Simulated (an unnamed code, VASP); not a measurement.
# ZrHgCl6 at 2 levels of theory: results, times and hardware

The system is a crystal of composition ZrHgCl6. A relaxation of cell and atoms at the r²SCAN+rVV10 level (8 atoms, 6×6×2 k mesh) took 56 s in the unnamed code, on 4 threads of an Arm Neoverse V1.

Starting cell: 8 atoms, space group P4/mmm, edges of 4.216, 4.216 and 10.010 Å, angles of 90°, 22.24 Å³ per atom. Relaxation of cell and atoms, run with the unnamed code. Settings: plane waves to 500 eV with PAW; a 6×6×2 k mesh; no spin polarisation. r²SCAN+rVV10 took 56 s on 4 threads of an Arm Neoverse V1. Result: relaxed volume 21.88 Å³/atom, no gap.

The cell is the same as at the start above. Single point with forces and stress, run with VASP 6.6.1. Settings: plane waves to 500 eV with PAW (Cl, Hg, Zr_sv); a 4×4×2 k mesh; no spin polarisation; PBEsol with 1 MPI rank on an AMD EPYC (Zen 5). Result: no gap, pressure 0.0 GPa.

The r²SCAN+rVV10 run was launched with `dft run input.yaml --threads 4 --pin off --max-ram 4608MiB --backend cpu --events-out ev --progress --plain --runs-dir out`.

Times are wall-clock times, each measured once on a shared host, where other jobs can slow it. The unnamed code was a development build of December 2026, and later builds may differ in speed. Results belong to these settings; their convergence is not shown here.
